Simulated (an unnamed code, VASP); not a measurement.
# BaZnCl4 at 2 levels of theory: results, times and hardware

The system is a crystal of composition BaZnCl4. A relaxation of cell and atoms at the r²SCAN+rVV10 level (6 atoms, 6×6×6 k mesh) needed 3.7 min in the unnamed code, on 2 threads of an AMD EPYC (Zen 3).

Starting cell: 6 atoms, space group I4, edges of 6.287 Å, angles of 114.9°, 114.9° and 99.1°, 31.12 Å³ per atom. Relaxation of cell and atoms, run with the unnamed code. Settings: plane waves to 500 eV with PAW; a 6×6×6 k mesh; no spin polarisation. r²SCAN+rVV10 took 3.7 min on 2 threads of an AMD EPYC (Zen 3). Result: relaxed volume 30.67 Å³/atom, gap 3.02 eV.

The cell is the same as at the start above. Single point with forces and stress, computed with VASP 6.6.1. Settings: plane waves to 500 eV with PAW (Ba_sv, Cl, Zn); a 6×6×6 k mesh; no spin polarisation; PBEsol. Result: gap 2.77 eV, pressure 0.3 GPa, largest force 0.071 eV/Å.

The r²SCAN+rVV10 run was launched with `dft run input.yaml --threads 2 --pin off --max-ram 2211MiB --backend cpu --events-out ev --progress --plain --runs-dir out`.

Times are wall-clock times, each measured once on a host shared with other jobs, which makes it rough. The unnamed code was a development build of December 2026, and later builds may differ in speed. Gaps are read on the k mesh, which can miss the band edges. Results belong to these settings; their convergence is not shown here.
